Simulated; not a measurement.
How long does CCSD(T) take for CH3NOS?

CH3NOS has 7 atoms, and is taken here with a charge of +1 and with spin multiplicity 2. A run at the CCSD(T)/def2-TZVPP level (177 basis functions) finished in 10 min, on 2 threads of an Arm Neoverse V1.

Neighbour distances include: C–S 1.65 Å, C–O 1.34 Å, C–N 1.33 Å, O–H 0.97 Å. Single points, computed with an electronic-structure code. Settings: unrestricted. Hardware for each run: 2 threads of an Arm Neoverse V1.

Method     Basis                       Energy (hartree)  Correlation energy (hartree)  Wall time  Notes
PBE-D4     def2-TZVPP (177 functions)  −567.50511        –                             12 s
r²SCAN-D4  def2-TZVPP (177 functions)  −567.74571        –                             21 s
B3LYP-D4   def2-TZVPP (177 functions)  −567.88030        –                             13 s
PBE0-D4    def2-TZVPP (177 functions)  −567.53504        –                             13 s
ωB97M-V    def2-TZVPP (177 functions)  −567.77785        –                             43 s
B2PLYP     def2-TZVPP (177 functions)  −567.60581        –                             25 s       8 frozen orbitals
MP2        def2-QZVPP (331 functions)  −567.07655        −0.78457                      72 s       8 frozen orbitals
CCSD(T)    def2-TZVPP (177 functions)  −567.06327        −0.78995                      10 min     8 frozen orbitals

No ratio to PBE-D4/def2-TZVPP is drawn for the higher levels, because of different settings or searches for a lower state.

The CCSD(T)/def2-TZVPP run was launched with:
    dft run in.yaml --threads 2 --pin off --events-out ev --progress --plain --max-ram 4352MiB

Times are wall-clock times, each measured once on a shared host, where other jobs can slow it. The times of the program are those of a development build of December 2026. Unless noted, its times include a search for a lower state from other starts. The results hold for the settings shown, and need not be converged.
